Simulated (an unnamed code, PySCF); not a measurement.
# C2H6BNO2: results and run times by method

C2H6BNO2 (SMILES CB(O)NC=O) has 12 atoms, and is taken here as neutral and with spin multiplicity 1. A run at the CCSD(T)/def2-SVP level (114 basis functions) finished in 20 s in the unnamed code, on 2 threads of an Intel Xeon at 2.7 GHz.

Neighbour distances include: C–O 1.22 Å, C–N 1.36 Å, B–O 1.34 Å, B–N 1.47 Å. Single points, computed with the unnamed code. Each one ran with 2 threads of an Intel Xeon at 2.7 GHz.

| Method | Basis | Energy (hartree) | Correlation energy (hartree) | Wall time | Notes |
| --- | --- | --- | --- | --- | --- |
| MP2 | def2-TZVPP (270 functions) | −309.44927 | −1.10578 | 14 s | 6 frozen orbitals |
| CCSD(T) | def2-SVP (114 functions) | −308.93895 | −0.95540 | 20 s | 6 frozen orbitals |

No cost ratio is given, since the runs differ in settings.

Another geometry was used too. Neighbour distances include: C–O 1.21 Å, B–O 1.32 Å, C–N 1.35 Å, B–N 1.47 Å. NMR calculation with field gradients, run with PySCF 2.14.0 (with in-house routines). Settings: pcSseg-1 (132 functions); density fitting; PBE0. Result: mean C shielding 101.3 ppm, mean H shielding 27.73 ppm, HOMO–LUMO gap 7.54 eV.

Another geometry was used too. Neighbour distances include: C–O 1.20 Å, C–N 1.36 Å, B–O 1.35 Å, B–N 1.45 Å. Single point, run with the unnamed code. Settings: def2-SVP (114 functions); no search from other starts. r²SCAN-D4 took 3.6 s on 2 threads of an Intel Xeon at 2.7 GHz. Result: energy −309.59073 hartree.

The CCSD(T)/def2-SVP run was launched with `dft run input.yaml --threads 2 --pin off --max-ram 4350MiB --events-out events.jsonl --progress --plain --runs-dir runs`.

Each time is the wall time of a single run on a shared host, where other jobs can slow it. The unnamed code was a development build of December 2026, and later builds may differ in speed. Unless noted, its times include a search for a lower state from other starts. The results hold for the settings shown, and need not be converged.
